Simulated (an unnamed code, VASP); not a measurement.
# How long does r²SCAN take for PdCl2?

The system is a crystal of composition PdCl2. A run at the r²SCAN level (18 atoms, 4×4×4 k mesh) needed 36 min in VASP, with 1 MPI rank on an AMD EPYC 7R13 (Zen 3).

Cell: 18 atoms, space group R-3, edges of 8.149 Å, angles of 107.5°, 24.69 Å³ per atom. Single points with forces, stress and field gradients, computed with VASP 6.6.1. Settings: a 4×4×4 k mesh; no spin polarisation.
- PBE (plane waves to 400 eV with PAW (Cl, Pd)): 10 min with 1 MPI rank on an Intel Xeon Platinum 8375C (Ice Lake); gap 1.26 eV, pressure 1.2 GPa, largest force 0.102 eV/Å
- r²SCAN (plane waves to 440 eV with PAW (Cl, Pd)): 36 min with 1 MPI rank on an AMD EPYC 7R13 (Zen 3); gap 1.47 eV, pressure −0.1 GPa, largest force 0.010 eV/Å

No ratio is drawn from the two times, since the runs differ in hardware and settings. The time of r²SCAN includes a first step with PBE, which took 7.4 min. A busy host probably lengthened the run of r²SCAN.

Starting cell: 18 atoms, space group R-3, edges of 8.032 Å, angles of 108.1°, 23.20 Å³ per atom. Relaxation of cell and atoms, computed with the unnamed code. Further output: fields on a grid. Settings: plane waves to 500 eV with PAW; a 3×3×3 k mesh; no spin polarisation. r²SCAN result: relaxed volume 24.78 Å³/atom, gap 1.58 eV.

Each step of the r²SCAN (VASP) run was launched with `mpirun -np 1 vasp_std > vasp.out`.

Times are wall-clock times, each measured once on a shared host, where other jobs can slow it. The unnamed code was a development build of December 2026. Gaps are read on the k mesh, which can miss the band edges. Results belong to these settings; their convergence is not shown here.
